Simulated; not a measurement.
# Timings for MgAlH2O: PBE, CCSD(T) and more

MgAlH2O (SMILES [O-][Mg][AlH2]) has 5 atoms, and is taken here with a charge of −1 and with spin multiplicity 1. A run at the CCSD(T)/def2-TZVPPD level (157 basis functions) finished in 36 s, on 2 threads of an Arm Neoverse V1. Every run below took under a minute.

Neighbour distances: Mg–Al 2.78 Å, Mg–O 1.77 Å, Al–H 1.63 Å. Single points, run with an electronic-structure code. Settings: def2-TZVPPD (157 functions). Each run used 2 threads of an Arm Neoverse V1.
- PBE-D4: 3.5 s; energy −518.63574 hartree
- r²SCAN-D4: 7.0 s; energy −518.87376 hartree
- B3LYP-D4: 2.7 s; energy −519.02180 hartree
- PBE0-D4: 2.7 s; energy −518.65867 hartree, HOMO–LUMO gap 1.99 eV
- ωB97M-V: 9.0 s; energy −518.90384 hartree
- CCSD(T) (7 frozen orbitals): 36 s; energy −518.14430 hartree, correlation energy −0.60633 hartree

With matching settings and hardware, r²SCAN-D4 took about 2.0 times as long as PBE-D4, ωB97M-V about 2.5 times and CCSD(T) about 10 times.

The CCSD(T) run was launched with `dft run in.yaml --threads 2 --pin off --events-out ev --progress --plain --max-ram 4352MiB`.

Times are wall-clock times, each measured once on a shared host, where other jobs can slow it. The program was a development build of December 2026, and later builds may differ in speed. Unless noted, its times include a search for a lower state from other starts. Results belong to these settings; their convergence is not shown here.
